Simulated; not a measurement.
# The cost of calculations on CsPH2O4

The system is a crystal of composition CsPH2O4. A run at the r²SCAN level (16 atoms, 5×4×3 k mesh) took 62 s, on 1 thread of an AMD EPYC 7R13 (Zen 3). Every run below took under five minutes.

Cell: 16 atoms, space group P2_1, edges of 4.876, 6.258 and 7.856 Å, angles of 90°, 106.5° and 90°, 14.36 Å³ per atom. Single points with forces, stress, populations and field gradients, computed with an electronic-structure code. Settings: a 5×4×3 k mesh; no spin polarisation. Each one ran with 1 thread of an AMD EPYC 7R13 (Zen 3).

| Method | Basis | Gap (eV) | Pressure (GPa) | Largest force (eV/Å) | Wall time | Notes |
| --- | --- | --- | --- | --- | --- | --- |
| PBE | PAW, 420 eV | 5.47 | 4.6 | 0.897 | 37 s | also fields on a grid |
| r²SCAN | PAW, 500 eV | 6.08 | 1.2 | 0.290 | 62 s |  |

No ratio is drawn from the two times, since the runs differ in settings.

The r²SCAN run was launched with `dft run input.yaml --threads 1 --pin off --max-ram 2560MiB --backend cpu --events-out ev --progress --plain --runs-dir out`.

Times are wall-clock times, each measured once on a host shared with other jobs, which makes it rough. The times of the program are those of a development build of December 2026. Gaps are read on the k mesh, which can miss the band edges. Results belong to these settings; their convergence is not shown here.
